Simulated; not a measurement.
# LiGdS2: results and run times by method

The system is a crystal of composition LiGdS2. A run at the PBE0 level (4 atoms, 4×4×4 k mesh) needed 79 s, on 4 threads of an Arm Neoverse N1, building on an earlier run. Every run below took under five minutes.

Cell: 4 atoms, space group P4/mmm, edges of 3.946, 3.946 and 5.367 Å, angles of 90°, 20.89 Å³ per atom. Single points with forces, stress and populations, run with an electronic-structure code. Settings: plane waves to 420 eV with PAW; a 4×4×4 k mesh; spin-polarised. Hardware for each run: 4 threads of an Arm Neoverse N1.

| Method | Gap (eV) | Pressure (GPa) | Net moment (μB) | Wall time | Notes |
| --- | --- | --- | --- | --- | --- |
| PBE | 0.25 | 0.5 | 7.00 | 4.6 s | also fields on a grid |
| CAM-B3LYP | 3.69 | 1.2 | 7.00 | 91 s | started from an earlier run; also DOS |
| PBE0 | 1.58 | 0.0 | 7.00 | 79 s | started from an earlier run; also DOS and fields on a grid |

No ratio to PBE is drawn for CAM-B3LYP or PBE0, since the runs differ in settings. From PBE to PBE0 the gap goes from 0.25 to 1.58 eV.

The starting cell is the same as above. Relaxation at fixed volume, run with an electronic-structure code. Further output: populations. Settings: plane waves to 500 eV with PAW; a 6×6×4 k mesh; spin-polarised; started from an earlier run. r²SCAN-D4+U (U = 4 eV on Gd) took 19 s on 4 threads of an Arm Neoverse V1. Result: gap 0.34 eV, net moment 7.00 μB.

The PBE0 run was launched with `dft run input.yaml --threads 4 --pin off --max-ram 6144MiB --backend cpu --events-out ev --progress --plain --runs-dir out`.

Each time is the wall time of a single run on a host shared with other jobs, which makes it rough. The times of the program are those of a development build of December 2026. With spin, its times can include a search for a lower state. Gaps are read on the k mesh, which can miss the band edges. The results hold for the settings shown, and need not be converged.
